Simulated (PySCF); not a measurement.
# Timings for C6H8F2: B97-D and PBE0

C6H8F2 has 16 atoms, and is taken here as neutral and with spin multiplicity 1. An NMR calculation at the PBE0/pcSseg-1 level (176 basis functions) finished in 18 s in PySCF, on 1 thread of an Arm Neoverse V2.

Neighbour distances: C–F 1.36 Å, C–C 1.51 to 1.86 Å, C–H 1.08 to 1.10 Å. NMR calculation, run with PySCF 2.14.0 (with in-house routines). Settings: pcSseg-1 (176 functions); density fitting. PBE0 took 18 s on 1 thread of an Arm Neoverse V2. Result: mean C shielding 129.9 ppm, mean H shielding 29.28 ppm, HOMO–LUMO gap 10.31 eV.

Another geometry was used too. Neighbour distances: C–F 1.35 Å, C–C 1.51 to 1.86 Å, C–H 1.09 to 1.10 Å. Single point, run with PySCF 2.14.0 (with in-house routines). Settings: pcseg-1 (152 functions); density fitting; continuum solvent, tetrahydrofuran. B97-D took 9.5 s on 1 thread of an Arm Neoverse V2. Result: energy −432.68467 hartree, HOMO–LUMO gap 8.32 eV, dipole 2.44 D.

Each time is the wall time of a single run on a host shared with other jobs, which makes it rough. Results belong to these settings; their convergence is not shown here.
